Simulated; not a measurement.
# How long does r²SCAN take for ScZrF6?

The system is a crystal of composition ScZrF6. A run at the r²SCAN level (8 atoms, 8×8×8 k mesh) finished in 66 s, on 1 thread of an Intel Xeon 6975P-C (Granite Rapids). Every run below took under five minutes.

Cell: 8 atoms, space group Fm-3m, edges of 5.879 Å, angles of 60°, 17.96 Å³ per atom. Single points with forces, stress and populations, run with an electronic-structure code.
- PBE (plane waves to 420 eV with PAW; 4×4×4 mesh; spin-polarised): 2.7 s on 4 threads of an Arm Neoverse V2; no gap, pressure 0.0 GPa, largest force 0.004 eV/Å, net moment 1.00 μB
- r²SCAN (plane waves to 500 eV with PAW; 8×8×8 mesh; no spin polarisation; also bands on a path, DOS, Bader charges and fields on a grid): 66 s on 1 thread of an Intel Xeon 6975P-C (Granite Rapids); no gap, pressure −2.2 GPa, largest force 0.043 eV/Å

No ratio is drawn from the two times, since the runs differ in hardware and settings.

The r²SCAN run was launched with `dft run input.yaml --threads 1 --pin off --max-ram 2048MiB --backend cpu --events-out ev --progress --plain --runs-dir out`.

Times are wall-clock times, each measured once on a shared host, where other jobs can slow it. The times of the program are those of a development build of December 2026. Results belong to these settings; their convergence is not shown here.
